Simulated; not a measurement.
# BBr at 10 levels of theory: results, times and hardware

BBr has 2 atoms, and is taken here as neutral and with spin multiplicity 3, which need not be its ground state. A run at the CCSD(T)/def2-QZVPP level (146 basis functions) finished in 27 s, on 1 thread of an Arm Neoverse V1. Every run below took under a minute.

Neighbour distances: B–Br 1.85 Å. Single points, computed with an electronic-structure code. Settings: def2-QZVPP (146 functions). Hardware for each run: 1 thread of an Arm Neoverse V1.

| Method | Energy (hartree) | Correlation energy (hartree) | Wall time | Notes |
| --- | --- | --- | --- | --- |
| BLYP | −2598.93198 | – | 5.5 s | unrestricted |
| PBE | −2598.48904 | – | 4.8 s | unrestricted |
| B97M-V | −2598.45544 | – | 18 s | unrestricted |
| r²SCAN | −2598.88853 | – | 11 s | unrestricted |
| HF | −2597.04673 | – | 3.8 s | unrestricted |
| B3LYP | −2598.94347 | – | 4.6 s | unrestricted |
| PBE0 | −2598.58089 | – | 4.5 s | unrestricted |
| ωB97M-V | −2598.74876 | – | 14 s | unrestricted |
| B2PLYP | −2598.47157 | – | 8.5 s | 15 frozen orbitals; unrestricted |
| CCSD(T) | −2597.30211 | −0.25761 | 27 s | 15 frozen orbitals; restricted open-shell |

No ratio to PBE is drawn for the higher levels, because of different settings or searches for a lower state.

The CCSD(T) run was launched with `dft run in.yaml --threads 1 --pin off --events-out ev --progress --plain --max-ram 2393MiB`.

Each time is the wall time of a single run on a shared host, where other jobs can slow it. The times of the program are those of a development build of December 2026. Unless noted, its times include a search for a lower state from other starts. Results belong to these settings; their convergence is not shown here.
